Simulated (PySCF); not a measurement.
# How long does B3LYP take for C3H7BSi?

C3H7BSi (SMILES B[SiH2]C=C=C) has 12 atoms, and is taken here as neutral and with spin multiplicity 1. An NMR calculation at the B3LYP/pcSseg-2 level (285 basis functions) took 33 s in PySCF, on 1 thread of an Arm Neoverse V1.

Neighbour distances include: Si–C 1.91 Å, B–Si 1.95 Å, C–C 1.29 to 1.30 Å, Si–H 1.47 to 1.48 Å. Single points with forces, computed with PySCF 2.14.0. Each run used 1 thread of an Intel Xeon at 2.7 GHz.

| Method | Basis | Energy (hartree) | HOMO–LUMO gap (eV) | Dipole (D) | Wall time | Notes |
| --- | --- | --- | --- | --- | --- | --- |
| BLYP | def2-SVP (109 functions) | −432.47801 | 2.83 | 0.50 | 47 s |  |
| r²SCAN | def2-SVP (109 functions) | −432.44037 | 3.32 | 0.53 | 83 s |  |
| HF | def2-SVP (109 functions) | −430.99901 | 11.02 | 0.66 | 12 s |  |
| B3LYP | 6-31G* (93 functions) | −432.77508 | 4.48 | 0.54 | 45 s | Cartesian functions |
| PBE0 | def2-SVP (109 functions) | −432.25563 | 4.86 | 0.52 | 46 s |  |

At the same numerical settings on the same kind of machine, r²SCAN/def2-SVP took about 1.8 times as long as BLYP/def2-SVP, and PBE0/def2-SVP about as long. No ratio to BLYP/def2-SVP is drawn for B3LYP/6-31G*, since the runs differ in settings.

Another geometry was used too. Neighbour distances include: Si–C 1.89 Å, B–Si 2.01 Å, C–C 1.31 Å, Si–H 1.49 to 1.50 Å. NMR calculations, run with PySCF 2.14.0 (with in-house routines). Settings: pcSseg-2 (285 functions); density fitting. Hardware for each run: 1 thread of an Arm Neoverse V1.

| Method | Mean C shielding (ppm) | Mean H shielding (ppm) | HOMO–LUMO gap (eV) | Wall time |
| --- | --- | --- | --- | --- |
| PBE | 56.1 | 25.05 | 2.93 | 45 s |
| B3LYP | 53.3 | 25.44 | 4.57 | 33 s |

At the same numerical settings on the same kind of machine, B3LYP took about 0.73 times as long as PBE. A ratio under one can come from fewer iterations or a quieter host.

The PBE0/def2-SVP run was launched with `OMP_NUM_THREADS=1 python run.py`.

Each time is the wall time of a single run on a host shared with other jobs, which makes it rough. Results belong to these settings; their convergence is not shown here.
